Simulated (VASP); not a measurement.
# Timings for GaO3: PBE and r²SCAN

The system is a crystal of composition GaO3. A run at the r²SCAN level (4 atoms, 12×12×8 k mesh) finished in 14 min in VASP, with 1 MPI rank on an Intel Xeon.

Cell: 4 atoms, space group C2/m, edges of 2.926, 2.926 and 4.755 Å, angles of 96.8°, 96.8° and 92.3°, 10.02 Å³ per atom. Single points with forces and stress, computed with VASP 6.6.1. Settings: a 12×12×8 k mesh; no spin polarisation. Hardware for each run: 1 MPI rank on an Intel Xeon.

| Method | Basis | Gap (eV) | Pressure (GPa) | Largest force (eV/Å) | Wall time |
| --- | --- | --- | --- | --- | --- |
| PBE | PAW (Ga_d, O), 600 eV | none | 1.0 | 0.442 | 2.8 min |
| r²SCAN | PAW (Ga_d, O), 660 eV | none | −6.9 | 0.390 | 14 min |

No cost ratio is given, since the runs differ in settings. The time of r²SCAN includes a first step with PBE, which took 3.6 min.

Each step of the r²SCAN run was launched with `mpirun -np 1 vasp_std > vasp.out`.

Times are wall-clock times, each measured once on a host shared with other jobs, which makes it rough. The results hold for the settings shown, and need not be converged.
